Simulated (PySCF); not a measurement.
Timings for C2H6GdO2: BLYP, PBE0 and more

C2H6GdO2 has 11 atoms, and is taken here with a charge of +1 and with spin multiplicity 1. A run at the PBE0 level (119 basis functions) took 7.4 s in PySCF, on 2 threads of an Arm Neoverse V2, building on an earlier run. Every run below took under a minute.

Neighbour distances: Gd–O 1.99 Å, C–O 1.42 Å, C–H 1.10 Å. Single points with forces, run with PySCF 2.14.0. Settings: Gd lcecp-1-SVP with ECP53, O def2-SVP, C def2-SVP, H def2-SVP (119 functions); density fitting; 7 f electrons in the core, outside the multiplicity; started from an earlier run. Each run used 2 threads of an Arm Neoverse V2.

Method  Energy (hartree)  HOMO–LUMO gap (eV)  Wall time
BLYP    −265.77809        3.03                7.6 s
M06-L   −265.84774        4.26                13 s
PBE0    −265.60709        5.35                7.4 s
ωB97X   −265.81356        9.69                9.5 s

No ratio to BLYP is drawn for M06-L, PBE0 or ωB97X, because of a start from an earlier run.

The PBE0 run was launched with:
    OMP_NUM_THREADS=2 python run.py

Each time is the wall time of a single run on a host shared with other jobs, which makes it rough. The results hold for the settings shown, and need not be converged.
